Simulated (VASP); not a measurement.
# What PBE and r²SCAN cost for Bi3SbO3

The system is a crystal of composition Bi3SbO3. A run at the r²SCAN level (7 atoms, 8×8×4 k mesh) finished in 16 min in VASP, with 1 MPI rank on an Intel Xeon.

Cell: 7 atoms, space group P4mm, edges of 3.894, 3.894 and 9.645 Å, angles of 90°, 20.89 Å³ per atom. Single points with forces and stress, computed with VASP 6.6.1. Settings: an 8×8×4 k mesh; no spin polarisation. Hardware for each run: 1 MPI rank on an Intel Xeon.

| Method | Basis | Gap (eV) | Pressure (GPa) | Largest force (eV/Å) | Wall time |
| --- | --- | --- | --- | --- | --- |
| PBE | PAW (Bi_d, O, Sb), 600 eV | none | 0.0 | 0.055 | 3.5 min |
| r²SCAN | PAW (Bi_d, O, Sb), 660 eV | none | −2.4 | 0.371 | 16 min |

No ratio is drawn from the two times, since the runs differ in settings. The time of r²SCAN includes a first step with PBE, which took 5.3 min.

Each step of the r²SCAN run was launched with `mpirun -np 1 vasp_std > vasp.out`.

Times are wall-clock times, each measured once on a host shared with other jobs, which makes it rough. The results hold for the settings shown, and need not be converged.
